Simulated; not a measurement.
# C2H6BrSi2: results and run times by method

C2H6BrSi2 has 11 atoms, and is taken here with a charge of +1 and with spin multiplicity 1. A run at the r²SCAN-D4/def2-SVP level (126 basis functions) took 3.0 s, on 2 threads of an AMD EPYC 7R43 (Zen 3).

Neighbour distances include: Si–Si 2.30 Å, C–C 1.20 Å, Br–H 1.39 Å, Si–H 1.47 to 1.49 Å. No bond of normal length joins C2H2, HBr and Si2H3, which come within 2.57 Å. Single points, computed with an electronic-structure code. Each one ran with 2 threads of an AMD EPYC 7R43 (Zen 3).

| Method | Basis | Energy (hartree) | Wall time | Notes |
| --- | --- | --- | --- | --- |
| r²SCAN-D4 | def2-SVP (126 functions) | −3231.83253 | 3.0 s | no search from other starts |
| HF | STO-3G (52 functions) | −3193.78474 | 0.45 s |  |

No ratio is drawn from the two times, since the runs differ in settings.

The r²SCAN-D4/def2-SVP run was launched with `dft run input.yaml --threads 2 --pin off --max-ram 4350MiB --events-out events.jsonl --progress --plain --runs-dir runs`.

Each time is the wall time of a single run on a host shared with other jobs, which makes it rough. The times of the program are those of a development build of December 2026. Unless noted, its times include a search for a lower state from other starts. Results belong to these settings; their convergence is not shown here.
